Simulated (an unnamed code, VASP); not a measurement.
# Cs2Pt3Se4: PBEsol and r²SCAN

The system is a crystal of composition Cs2Pt3Se4. A relaxation of cell and atoms at the r²SCAN+rVV10 level (9 atoms, 6×6×2 k mesh) finished in 2.5 min in the unnamed code, on 4 threads of an Arm Neoverse V2.

Starting cell: 9 atoms, space group P-4m2, edges of 4.450, 4.450 and 12.390 Å, angles of 90°, 27.26 Å³ per atom. Relaxation of cell and atoms, computed with the unnamed code. Further output: fields on a grid. Settings: plane waves to 500 eV with PAW; a 6×6×2 k mesh; no spin polarisation. r²SCAN+rVV10 took 2.5 min on 4 threads of an Arm Neoverse V2. Result: relaxed volume 27.87 Å³/atom, no gap.

The cell is the same as at the start above. Single point with forces, stress and fields on a grid, computed with VASP 6.6.1. Settings: plane waves to 500 eV with PAW (Cs_sv, Pt, Se); a 4×4×2 k mesh; no spin polarisation; PBEsol. Result: no gap, pressure 0.1 GPa, largest force 0.023 eV/Å.

The r²SCAN+rVV10 run was launched with `dft run input.yaml --threads 4 --pin off --max-ram 4608MiB --backend cpu --events-out ev --progress --plain --runs-dir out`.

Times are wall-clock times, each measured once on a shared host, where other jobs can slow it. The times of the unnamed code are those of a development build of December 2026. The results hold for the settings shown, and need not be converged.
